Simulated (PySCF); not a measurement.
# The cost of calculations on CH9GeOPSi

CH9GeOPSi (SMILES C[O][GeH2][SiH2]P) has 14 atoms, and is taken here as neutral and with spin multiplicity 1. An NMR calculation at the PBE0/pcSseg-1 level (168 basis functions) took 23 s in PySCF, on 1 thread of an Arm Neoverse V1. Every run below took under a minute.

Neighbour distances include: Ge–Si 2.36 Å, Ge–O 1.77 Å, Si–P 2.24 Å, C–O 1.41 Å. NMR calculations, run with PySCF 2.14.0 (with in-house routines). Settings: pcSseg-1 (168 functions); density fitting. Each run used 1 thread of an Arm Neoverse V1.

| Method | Mean C shielding (ppm) | Mean H shielding (ppm) | HOMO–LUMO gap (eV) | Wall time | Notes |
| --- | --- | --- | --- | --- | --- |
| BP86 | 122.2 | 27.91 | 4.55 | 30 s |  |
| PBE0 | 129.3 | 28.08 | 6.77 | 23 s | also field gradients |

No cost ratio is given, since the runs differ in settings.

Times are wall-clock times, each measured once on a host shared with other jobs, which makes it rough. The results hold for the settings shown, and need not be converged.
